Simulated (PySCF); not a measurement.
# C4H8GeO at 2 levels of theory: results, times and hardware

C4H8GeO (SMILES [GeH3][O]C1C=CC1) has 14 atoms, and is taken here as neutral and with spin multiplicity 1. A TDDFT calculation at the PBE0/def2-SVPD level (205 basis functions) needed 26 s in PySCF, on 1 thread of an Arm Neoverse V2.

Neighbour distances include: Ge–O 1.74 Å, C–O 1.40 Å, C–C 1.33 to 1.56 Å, Ge–H 1.49 to 1.51 Å. TDDFT calculations with polarisability, computed with PySCF 2.14.0 (with in-house routines). Settings: density fitting. Each one ran with 1 thread of an Arm Neoverse V2.
- revPBE (aug-cc-pVDZ, 223 functions; 6 singlets and 2 triplets): 40 s; lowest singlet excitation 5.07 eV, HOMO–LUMO gap 4.96 eV
- PBE0 (def2-SVPD, 205 functions; 6 singlets and 2 triplets): 26 s; lowest singlet excitation 6.09 eV, HOMO–LUMO gap 7.27 eV

No cost ratio is given, since the runs differ in settings.

Times are wall-clock times, each measured once on a shared host, where other jobs can slow it. The results hold for the settings shown, and need not be converged.
